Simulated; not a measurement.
# What PBE and CAM-B3LYP cost for WH5ClF2

WH5ClF2 has 9 atoms, and is taken here as neutral and with spin multiplicity 1. A geometry optimisation at the CAM-B3LYP/def2-SVP level (103 basis functions) took 35 s, on 4 threads of an Intel Xeon Platinum 8259CL (Cascade Lake). Every run below took under a minute.

Neighbour distances at the start: W–F 1.87 to 1.88 Å, W–H 1.65 to 1.68 Å, Cl–H 1.33 Å. No bond of normal length joins WH4F2 and HCl, which come within 2.12 Å. Geometry optimisation, run with an electronic-structure code. Settings: def2-SVP (103 functions); core potential. CAM-B3LYP took 35 s on 4 threads of an Intel Xeon Platinum 8259CL (Cascade Lake). Result: energy −729.60223 hartree, dipole 3.64 D.

Neighbour distances at the start: W–F 1.87 to 1.88 Å, W–H 1.68 to 1.70 Å, Cl–H 1.34 Å. No bond of normal length joins WH4F2 and HCl, which come within 2.12 Å. Geometry optimisation, computed with an electronic-structure code. Settings: def2-SVP (103 functions); core potential. PBE took 22 s on 2 threads of an Arm Neoverse V2. Result: energy −729.36640 hartree, dipole 1.84 D.

The CAM-B3LYP run was launched with `dft run input.yaml --threads 4 --pin off --max-ram 5120MiB --backend cpu --events-out ev --progress --plain --runs-dir out`.

Times are wall-clock times, each measured once on a shared host, where other jobs can slow it. The times of the program are those of a development build of December 2026. Unless noted, its times include a search for a lower state from other starts. The results hold for the settings shown, and need not be converged.
